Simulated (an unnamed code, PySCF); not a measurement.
C5H13B: results and run times by method

C5H13B (SMILES BCCCCC) has 19 atoms, and is taken here as neutral and with spin multiplicity 1. A TDDFT calculation at the PBE0/def2-SVPD level (224 basis functions) needed 73 s in PySCF, on 1 thread of an AMD EPYC.

Neighbour distances: C–C 1.52 to 1.53 Å, B–C 1.57 Å, C–H 1.09 to 1.10 Å, B–H 1.17 Å. TDDFT calculations with polarisability, run with PySCF 2.14.0 (with in-house routines). Settings: def2-SVPD (224 functions); density fitting.

Method  Lowest singlet excitation (eV)  HOMO–LUMO gap (eV)  Wall time  Hardware                   Notes
KT3     4.98                            4.94                54 s       1 thread, Arm Neoverse N1  6 singlets
PBE0    5.50                            7.13                73 s       1 thread, AMD EPYC         6 singlets and 2 triplets

No ratio is drawn from the two times, since the runs differ in hardware and settings.

Neighbour distances: C–C 1.52 to 1.53 Å, B–C 1.57 Å, C–H 1.09 to 1.10 Å, B–H 1.17 Å. Single point, computed with the unnamed code. Settings: def2-SVP (149 functions); no search from other starts. r²SCAN-D4 result: energy −222.87021 hartree.

The r²SCAN-D4/def2-SVP run was launched with:
    dft run input.yaml --threads 4 --pin off --max-ram 7830MiB --events-out events.jsonl --progress --plain --runs-dir runs

Each time is the wall time of a single run on a shared host, where other jobs can slow it. Results belong to these settings; their convergence is not shown here.
